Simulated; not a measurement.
What PBE and CCSD(T) cost for AlBH4S

AlBH4S has 7 atoms, and is taken here as neutral and with spin multiplicity 1. A run at the CCSD(T)/def2-TZVPP level (171 basis functions) took 16 s, on 2 threads of an Arm Neoverse V1. Every run below took under a minute.

Neighbour distances include: Al–S 2.07 Å, B–S 2.00 Å, Al–B 2.25 Å, Al–H 1.56 to 1.72 Å. Single points, computed with an electronic-structure code. Settings: def2-TZVPP (171 functions). Hardware for each run: 2 threads of an Arm Neoverse V1.

Method     Energy (hartree)  Correlation energy (hartree)  HOMO–LUMO gap (eV)  Wall time  Notes
PBE-D4     −667.57437        –                             –                   1.8 s
r²SCAN-D4  −667.85690        –                             –                   3.8 s
B3LYP-D4   −667.98341        –                             –                   2.4 s
PBE0-D4    −667.63959        –                             5.35                2.1 s
ωB97M-V    −667.86434        –                             –                   7.5 s
CCSD(T)    −666.94295        −0.43663                      –                   16 s       11 frozen orbitals

On like hardware and at like settings, r²SCAN-D4 took about 2.2 times as long as PBE-D4, ωB97M-V about 4.3 times and CCSD(T) about 9.1 times.

The CCSD(T) run was launched with:
    dft run in.yaml --threads 2 --pin off --events-out ev --progress --plain --max-ram 4352MiB

Times are wall-clock times, each measured once on a shared host, where other jobs can slow it. The program was a development build of December 2026, and later builds may differ in speed. Unless noted, its times include a search for a lower state from other starts. Results belong to these settings; their convergence is not shown here.
